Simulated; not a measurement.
# AlF: results and run times by method

AlF has 2 atoms, and is taken here as neutral and with spin multiplicity 3, which need not be its ground state. A run at the CCSDT(Q)/aug-cc-pVDZ level (50 basis functions) finished in 33 s, on 1 thread of an Arm Neoverse V2.

Neighbour distances: Al–F 1.72 Å. Single points, run with an electronic-structure code. Settings: unrestricted. Each run used 1 thread of an Arm Neoverse V2.

| Method | Basis | Energy (hartree) | Correlation energy (hartree) | Wall time | Notes |
| --- | --- | --- | --- | --- | --- |
| PBE | aug-cc-pVDZ (50 functions) | −341.99674 | – | 1.1 s |  |
| B97M-V | aug-cc-pVDZ (50 functions) | −342.12293 | – | 6.0 s |  |
| r²SCAN | aug-cc-pVDZ (50 functions) | −342.16208 | – | 2.4 s |  |
| HF | aug-cc-pVDZ (50 functions) | −341.35023 | – | 0.30 s |  |
| B3LYP | aug-cc-pVDZ (50 functions) | −342.24458 | – | 1.4 s |  |
| PBE0 | aug-cc-pVDZ (50 functions) | −342.01906 | – | 0.99 s |  |
| ωB97M-V | aug-cc-pVDZ (50 functions) | −342.18002 | – | 4.4 s |  |
| B2PLYP | aug-cc-pVDZ (50 functions) | −342.04612 | – | 1.2 s | 6 frozen orbitals |
| MP2 | cc-pVDZ (32 functions) | −341.54591 | −0.21374 | 0.33 s | 6 frozen orbitals |
| RPA@PBE | aug-cc-pVDZ (50 functions) | −341.70197 | −0.37486 | 1.8 s | 6 frozen orbitals |
| CCSD(T) | aug-cc-pVDZ (50 functions) | −341.59407 | −0.24384 | 1.7 s | 6 frozen orbitals |
| CCSDT(Q) | aug-cc-pVDZ (50 functions) | −341.59491 | −0.24468 | 33 s | 6 frozen orbitals |

No ratio to PBE/aug-cc-pVDZ is drawn for the higher levels, because of different settings or searches for a lower state. CCSDT(Q)/aug-cc-pVDZ lies 0.84 millihartree below CCSD(T)/aug-cc-pVDZ.

The CCSDT(Q)/aug-cc-pVDZ run was launched with `dft run in.yaml --threads 1 --pin off --events-out ev --progress --plain --max-ram 2393MiB`.

Times are wall-clock times, each measured once on a shared host, where other jobs can slow it. The program was a development build of December 2026, and later builds may differ in speed. Unless noted, its times include a search for a lower state from other starts. The results hold for the settings shown, and need not be converged.
